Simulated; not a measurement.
# The cost of calculations on C3H4N

C3H4N has 8 atoms, and is taken here with a charge of −1 and with spin multiplicity 1. A run at the CCSD(T)/def2-TZVPPD level (216 basis functions) needed 2.0 min, on 2 threads of an Arm Neoverse V1. Every run below took under five minutes.

Neighbour distances: C–N 1.41 Å, C–C 1.28 to 1.34 Å, N–H 1.01 to 1.02 Å, C–H 1.09 Å. Single points, computed with an electronic-structure code. Settings: def2-TZVPPD (216 functions). Each run used 2 threads of an Arm Neoverse V1.

| Method | Energy (hartree) | Correlation energy (hartree) | HOMO–LUMO gap (eV) | Wall time | Notes |
| --- | --- | --- | --- | --- | --- |
| PBE-D4 | −171.24315 | – | – | 2.7 s |  |
| r²SCAN-D4 | −171.34996 | – | – | 5.5 s |  |
| B3LYP-D4 | −171.47030 | – | – | 5.5 s |  |
| PBE0-D4 | −171.24603 | – | 3.65 | 7.0 s |  |
| ωB97M-V | −171.37772 | – | – | 16 s |  |
| CCSD(T) | −171.08239 | −0.76078 | – | 2.0 min | 4 frozen orbitals |

With matching settings and hardware, r²SCAN-D4 took about 2.1 times as long as PBE-D4, ωB97M-V about 6.0 times and CCSD(T) about 44 times. The highest filled level lies above zero in at least one run, where the extra charge is then held only by the finite basis.

The CCSD(T) run was launched with `dft run in.yaml --threads 2 --pin off --events-out ev --progress --plain --max-ram 4352MiB`.

Each time is the wall time of a single run on a shared host, where other jobs can slow it. The program was a development build of December 2026, and later builds may differ in speed. Unless noted, its times include a search for a lower state from other starts. Results belong to these settings; their convergence is not shown here.
